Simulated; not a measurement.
# The cost of calculations on Sn4Si

Sn4Si has 5 atoms, and is taken here as neutral and with spin multiplicity 1. A run at the CCSD(T)/def2-SVP level (122 basis functions) needed 37 s, on 4 threads of an Arm Neoverse V2, building on an earlier run. Every run below took under a minute.

Neighbour distances: Sn–Sn 3.06 to 3.22 Å, Sn–Si 2.55 to 2.68 Å. Single points, computed with an electronic-structure code. Settings: no search from other starts; core potential; started from an earlier run. Hardware for each run: 4 threads of an Arm Neoverse V2.

| Method | Basis | Energy (hartree) | Correlation energy (hartree) | HOMO–LUMO gap (eV) | Dipole (D) | Wall time | Notes |
| --- | --- | --- | --- | --- | --- | --- | --- |
| BLYP-D4 | def2-TZVP (237 functions) | −1146.66106 | – | 0.46 | – | 3.7 s |  |
| PBE-D4 | def2-TZVP (237 functions) | −1146.71119 | – | 0.50 | 0.70 | 4.3 s | also forces |
| r²SCAN-D4 | def2-TZVP (237 functions) | −1147.12791 | – | 0.68 | – | 9.5 s |  |
| HF | def2-TZVP (237 functions) | −1142.41143 | – | 5.65 | – | 6.0 s |  |
| PBE0-D4 | def2-TZVP (237 functions) | −1146.74751 | – | 1.78 | – | 9.5 s |  |
| CCSD(T) | def2-SVP (122 functions) | −1142.83727 | −0.54916 | – | – | 37 s | 21 frozen orbitals |

No ratio to PBE-D4/def2-TZVP is drawn for r²SCAN-D4/def2-TZVP, PBE0-D4/def2-TZVP or CCSD(T)/def2-SVP, since the runs differ in settings.

The CCSD(T)/def2-SVP run was launched with `dft run in.yaml --threads 4 --pin off --events-out ev --progress --plain --max-ram 4787MiB`.

Each time is the wall time of a single run on a shared host, where other jobs can slow it. The program was a development build of December 2026, and later builds may differ in speed. Results belong to these settings; their convergence is not shown here.
